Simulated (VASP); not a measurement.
# Re2Pb2O8Cl2: results and run times by method

The system is a disordered cell of composition Re2Pb2O8Cl2. A run at the r²SCAN level (14 atoms, 3×3×3 k mesh) took 25 min in VASP, with 1 MPI rank on an AMD EPYC 7R13 (Zen 3).

Cell: 14 atoms, edges of 7.199, 6.087 and 6.415 Å, angles of 85°, 96.9° and 81.2°, 19.59 Å³ per atom. Single point with forces, stress and fields on a grid, run with VASP 6.6.1. Settings: plane waves to 520 eV with PAW (Cl, O, Pb_d, Re); a 2×3×3 k mesh; no spin polarisation. PBE took 16 min with 1 MPI rank on an Intel Xeon Platinum 8375C (Ice Lake). Result: no gap, pressure −3.0 GPa, largest force 8.575 eV/Å.

The forces show that the atoms are well away from equilibrium.

Another structure of this composition: 14 atoms, edges of 7.093, 6.067 and 6.012 Å, angles of 80.9°, 80.4° and 84.8°, 17.95 Å³ per atom. Single point with forces and stress, run with VASP 6.6.1. Settings: plane waves to 580 eV with PAW (Cl, O, Pb_d, Re); a 3×3×3 k mesh; no spin polarisation. r²SCAN took 25 min with 1 MPI rank on an AMD EPYC 7R13 (Zen 3). Result: no gap, pressure −18.8 GPa, largest force 3.397 eV/Å.

The forces show that the atoms are well away from equilibrium. The time of r²SCAN includes a first step with PBE, which took 6.9 min.

Each step of the r²SCAN run was launched with `mpirun -np 1 vasp_std > vasp.out`.

Times are wall-clock times, each measured once on a host shared with other jobs, which makes it rough. Results belong to these settings; their convergence is not shown here.
